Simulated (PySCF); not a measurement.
# What KT2 and PBE0 cost for C5H10O2SSi

C5H10O2SSi (SMILES C[SiH2]OS(=O)C1=CCC1) has 19 atoms, and is taken here as neutral and with spin multiplicity 1. A run at the PBE0/def2-SVP level (184 basis functions) finished in 13 s in PySCF, on 1 thread of an AMD EPYC 7B13 (Zen 3). Every run below took under a minute.

Neighbour distances include: S–O 1.45 to 1.66 Å, Si–O 1.64 Å, C–S 1.81 Å, Si–C 1.89 Å. Single point, run with PySCF 2.14.0 (with in-house routines). Settings: def2-SVP (184 functions); density fitting; continuum solvent, acetonitrile. PBE0 took 13 s on 1 thread of an AMD EPYC 7B13 (Zen 3). Result: energy −1033.48592 hartree, HOMO–LUMO gap 6.41 eV, dipole 4.20 D.

The geometry is the same as above. NMR calculation, run with PySCF 2.14.0 (with in-house routines). Settings: pcSseg-1 (217 functions); density fitting; continuum solvent, acetonitrile. KT2 took 29 s on 1 thread of an AMD EPYC 7B13 (Zen 3). Result: mean C shielding 115.0 ppm, mean H shielding 28.53 ppm, HOMO–LUMO gap 4.15 eV.

Times are wall-clock times, each measured once on a host shared with other jobs, which makes it rough. Results belong to these settings; their convergence is not shown here.
